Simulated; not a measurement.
# How long does HSE06 take for NaSbSe2?

The system is a crystal of composition NaSbSe2. A run at the HSE06 level (4 atoms, 4×4×4 k mesh) needed 90 s, on 2 threads of an Arm Neoverse V2. Every run below took under five minutes.

Cell: 4 atoms, space group P4/mmm, edges of 4.150, 4.150 and 5.658 Å, angles of 90°, 24.37 Å³ per atom. Single points with forces and stress, computed with an electronic-structure code. Settings: no spin polarisation.

| Method | Basis | k mesh | Gap (eV) | Pressure (GPa) | Wall time | Hardware | Notes |
| --- | --- | --- | --- | --- | --- | --- | --- |
| PBE | PAW, 420 eV | 4×4×4 | none | 1.3 | 2.6 s | 4 threads, Arm Neoverse N1 | also fields on a grid |
| r²SCAN | PAW, 500 eV | 6×6×4 | none | 0.0 | 8.6 s | 2 threads, Arm Neoverse V2 | also bands on a path and fields on a grid |
| HSE06 | PAW, 420 eV | 4×4×4 | none | −0.4 | 90 s | 2 threads, Arm Neoverse V2 | also bands on a path and fields on a grid |
| PBE0 | PAW, 420 eV | 4×4×4 | 0.60 | −0.5 | 47 s | 2 threads, Arm Neoverse V2 |  |

No ratio to PBE is drawn for r²SCAN, HSE06 or PBE0, since the runs differ in hardware and settings. PBE0 gives a gap of 0.60 eV where PBE gives none.

The starting cell is the same as above. Relaxation of cell and atoms, computed with an electronic-structure code. Settings: plane waves to 420 eV with PAW; a 4×4×4 k mesh; no spin polarisation. HSE06 took 2.3 min on 2 threads of an Arm Neoverse V2. Result: relaxed volume 24.17 Å³/atom, gap 0.04 eV.

Starting cell: 4 atoms, space group P4/mmm, edges of 4.184, 4.184 and 5.706 Å, angles of 90°, 24.98 Å³ per atom. Relaxations of cell and atoms, computed with an electronic-structure code. Settings: a 6×6×4 k mesh; no spin polarisation. Each run used 2 threads of an Arm Neoverse V2.

| Method | Basis | Relaxed volume (Å³/atom) | Gap (eV) | Wall time | Notes |
| --- | --- | --- | --- | --- | --- |
| LDA | PAW, 420 eV | 23.14 | none | 11 s |  |
| r²SCAN | PAW, 500 eV | 24.37 | none | 32 s | also fields on a grid |

No cost ratio is given, since the runs differ in settings.

The HSE06 (single point) run was launched with `dft run input.yaml --threads 2 --pin off --max-ram 2211MiB --backend cpu --events-out ev --progress --plain --runs-dir out`.

Times are wall-clock times, each measured once on a host shared with other jobs, which makes it rough. The times of the program are those of a development build of December 2026. Gaps are read on the k mesh, which can miss the band edges. The results hold for the settings shown, and need not be converged.
